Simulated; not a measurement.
Timings for C3H8GeOSi: r²SCAN, CCSD(T) and more

C3H8GeOSi (SMILES [CH3][GeH2][C]#C[SiH2]O) has 14 atoms, and is taken here as neutral and with spin multiplicity 1. A run at the CCSD(T)/def2-SVP level (146 basis functions) finished in 21 s, on 4 threads of an Intel Xeon Platinum 8259CL (Cascade Lake). Every run below took under a minute.

Neighbour distances include: Ge–C 1.92 to 1.96 Å, Si–O 1.67 Å, Si–C 1.83 Å, C–C 1.23 Å. Single points, computed with an electronic-structure code. Each run used 4 threads of an Intel Xeon Platinum 8259CL (Cascade Lake).

Method   Basis                       Energy (hartree)  Correlation energy (hartree)  Wall time  Notes
MP2      def2-TZVPP (326 functions)  −2558.62584       −1.09813                      8.7 s      18 frozen orbitals
CCSD(T)  def2-SVP (146 functions)    −2557.91179       −0.98658                      21 s       18 frozen orbitals

No ratio is drawn from the two times, since the runs differ in settings.

Another geometry was used too. Neighbour distances include: Ge–C 1.90 to 1.96 Å, Si–O 1.63 Å, Si–C 1.85 Å, C–C 1.21 Å. Single point, run with an electronic-structure code. Settings: def2-SVP (146 functions); no search from other starts. r²SCAN-D4 took 1.5 s on 4 threads of an Intel Xeon Platinum 8259CL (Cascade Lake). Result: energy −2560.19378 hartree.

The CCSD(T)/def2-SVP run was launched with:
    dft run input.yaml --threads 4 --pin off --max-ram 7830MiB --events-out events.jsonl --progress --plain --runs-dir runs

Times are wall-clock times, each measured once on a shared host, where other jobs can slow it. The times of the program are those of a development build of December 2026. Unless noted, its times include a search for a lower state from other starts. Results belong to these settings; their convergence is not shown here.
